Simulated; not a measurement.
# How long does r²SCAN take for Ba2HfS4?

The system is a crystal of composition Ba2HfS4. A relaxation of cell and atoms at the r²SCAN+rVV10 level (7 atoms, 6×6×6 k mesh) needed 5.6 min, on 2 threads of an AMD EPYC 7R13 (Zen 3).

Starting cell: 7 atoms, space group I-4, edges of 8.324 Å, angles of 135.2°, 135.2° and 65.1°, 40.25 Å³ per atom. Relaxation of cell and atoms, computed with an electronic-structure code. Settings: plane waves to 500 eV with PAW; a 6×6×6 k mesh; no spin polarisation. r²SCAN+rVV10 took 5.6 min on 2 threads of an AMD EPYC 7R13 (Zen 3). Result: relaxed volume 39.84 Å³/atom, gap 3.39 eV.

Starting cell: 7 atoms, space group I-4, edges of 7.034 Å, angles of 131°, 131° and 71.8°, 27.71 Å³ per atom. Relaxation of cell and atoms, run with an electronic-structure code. Settings: plane waves to 420 eV with PAW; a 6×6×6 k mesh; no spin polarisation. PBEsol took 2.6 min on 2 threads of an AMD EPYC 7R13 (Zen 3). Result: relaxed volume 40.25 Å³/atom, gap 3.05 eV.

The r²SCAN+rVV10 run was launched with `dft run input.yaml --threads 2 --pin off --max-ram 29491MiB --backend cpu --events-out ev --progress --plain --runs-dir out`.

Each time is the wall time of a single run on a host shared with other jobs, which makes it rough. The program was a development build of December 2026, and later builds may differ in speed. Gaps are read on the k mesh, which can miss the band edges. Results belong to these settings; their convergence is not shown here.
